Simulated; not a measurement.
# BSiH4ClF: results and run times by method

BSiH4ClF has 8 atoms, and is taken here as neutral and with spin multiplicity 2. A geometry optimisation at the B3LYP/cc-pVDZ level (84 basis functions) took 54 s, on 2 threads of an AMD EPYC 7R43 (Zen 3). Every run below took under five minutes.

Neighbour distances at the start: B–Cl 1.76 Å, B–F 1.33 Å, Si–H 1.50 Å, B–H 1.20 Å. No bond of normal length joins BHClF and SiH3, which come within 2.67 Å. Geometry optimisation, computed with an electronic-structure code. Settings: cc-pVDZ (84 functions); unrestricted. B3LYP took 54 s on 2 threads of an AMD EPYC 7R43 (Zen 3). Result: energy −876.85667 hartree, dipole 0.72 D.

Neighbour distances at the start: B–Cl 1.76 Å, B–F 1.33 Å, Si–H 1.50 Å, B–H 1.20 Å. No bond of normal length joins BHClF and SiH3, which come within 2.81 Å. Geometry optimisation, run with an electronic-structure code. Settings: 6-31G* (76 functions); unrestricted. PBE-D4 took 80 s on 2 threads of an Arm Neoverse V1. Result: energy −876.28825 hartree, dipole 0.68 D.

The B3LYP/cc-pVDZ run was launched with `dft run input.yaml --threads 2 --pin off --max-ram 3072MiB --backend cpu --events-out ev --progress --plain --runs-dir out`.

Each time is the wall time of a single run on a shared host, where other jobs can slow it. The times of the program are those of a development build of December 2026. Unless noted, its times include a search for a lower state from other starts. Results belong to these settings; their convergence is not shown here.
